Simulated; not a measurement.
# What PBE and MP2 cost for Fe3S2

Fe3S2 has 5 atoms, and is taken here as neutral and with spin multiplicity 1. A run at the MP2/def2-TZVP level (209 basis functions) needed 69 s, on 4 threads of an AMD EPYC 7B13 (Zen 3), building on an earlier run. Every run below took under five minutes.

Neighbour distances: Fe–Fe 2.05 to 2.20 Å, Fe–S 2.14 to 2.23 Å. Single points, computed with an electronic-structure code. Settings: no search from other starts. Each one ran with 4 threads of an AMD EPYC 7B13 (Zen 3).

| Method | Basis | Energy (hartree) | Correlation energy (hartree) | HOMO–LUMO gap (eV) | Dipole (D) | Wall time | Notes |
| --- | --- | --- | --- | --- | --- | --- | --- |
| PBE-D4 | def2-TZVP (209 functions) | −4586.62895 | – | 0.18 | 2.18 | 4.0 s | started from an earlier run; also forces |
| B97M-V | def2-TZVP (209 functions) | −4586.46533 | – | 0.80 | – | 12 s | started from an earlier run |
| r²SCAN-D4 | def2-TZVP (209 functions) | −4587.45581 | – | 0.49 | – | 8.0 s | started from an earlier run |
| HF | STO-3G (72 functions) | −4532.40493 | – | 7.09 | – | 6.0 s |  |
| B3LYP-D4 | def2-TZVP (209 functions) | −4587.59504 | – | 2.32 | – | 18 s | started from an earlier run |
| BHLYP-D4 | def2-TZVP (209 functions) | −4587.14362 | – | 4.88 | – | 37 s | started from an earlier run |
| PBE0-D4 | def2-TZVP (209 functions) | −4586.46101 | – | 2.82 | – | 24 s | started from an earlier run |
| MP2 | def2-TZVP (209 functions) | −4583.72207 | −1.90238 | – | – | 69 s | 25 frozen orbitals; started from an earlier run |

No ratio to PBE-D4/def2-TZVP is drawn for the higher levels, since the runs differ in settings.

The MP2/def2-TZVP run was launched with `dft run in.yaml --threads 4 --pin off --events-out ev --progress --plain --max-ram 4787MiB`.

Each time is the wall time of a single run on a host shared with other jobs, which makes it rough. The times of the program are those of a development build of December 2026. The results hold for the settings shown, and need not be converged.
